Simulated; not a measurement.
# CHBF at 2 levels of theory: results, times and hardware

CHBF (SMILES [B+]=CF) has 4 atoms, and is taken here with a charge of +1 and with spin multiplicity 1. A run at the r²SCAN-D4/def2-SVP level (47 basis functions) finished in 0.99 s, on 1 thread of an Arm Neoverse V2.

Neighbour distances: C–F 1.28 Å, B–C 1.39 Å, C–H 1.13 Å. Single points, computed with an electronic-structure code. Each run used 1 thread of an Arm Neoverse V2.
- r²SCAN-D4 (def2-SVP, 47 functions; no search from other starts): 0.99 s; energy −162.59780 hartree, HOMO–LUMO gap 0.07 eV
- HF (STO-3G, 16 functions): 0.08 s; energy −159.86066 hartree

No cost ratio is given, since the runs differ in settings.

The r²SCAN-D4/def2-SVP run was launched with `dft run input.yaml --threads 1 --pin off --max-ram 2610MiB --events-out events.jsonl --progress --plain --runs-dir runs`.

Each time is the wall time of a single run on a host shared with other jobs, which makes it rough. The times of the program are those of a development build of December 2026. Unless noted, its times include a search for a lower state from other starts. The results hold for the settings shown, and need not be converged.
